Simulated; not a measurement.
# What PBE and HSE06 cost for Ga47N47Cl

The system is a supercell of composition Ga47N47Cl. A run at the HSE06 level (95 atoms, 1×1×1 shifted k mesh) finished in 3.1 min, on one NVIDIA H100 GPU and 4 threads of an AMD EPYC 7R13 (Zen 3), building on an earlier run. Every run below took under five minutes.

Cell: 95 atoms, edges of 11.150, 11.150 and 10.487 Å, angles of 90°, 90° and 120°, 11.88 Å³ per atom. Single points with forces, computed with an electronic-structure code. Settings: a 1×1×1 shifted k mesh; spin-polarised; total moment held. Each one ran with one NVIDIA H100 GPU and 4 threads of an AMD EPYC 7R13 (Zen 3).

| Method | Basis | Gap (eV) | Largest force (eV/Å) | Net moment (μB) | Wall time | Notes |
| --- | --- | --- | --- | --- | --- | --- |
| PBE | PAW (an earlier set), 420 eV | 0.02 | 0.047 | 1.00 | 6.2 s | started from an earlier run |
| r²SCAN | PAW (an earlier set), 500 eV | 0.02 | 0.257 | 1.00 | 9.7 s |  |
| HSE06 | PAW (an earlier set), 420 eV | 0.49 | 1.126 | 1.00 | 3.1 min | started from an earlier run; also populations, field gradients and analysis of states |

No ratio to PBE is drawn for r²SCAN or HSE06, since the runs differ in settings. The gap is 0.47 eV wider with HSE06 than with PBE.

Each time is the wall time of a single run on a host shared with other jobs, which makes it rough. Other jobs may have used the GPU too. The times of the program are those of a development build of December 2026. With spin, its times can include a search for a lower state. Gaps lie between the cell's highest filled and lowest empty level on the k mesh. The results hold for the settings shown, and need not be converged.
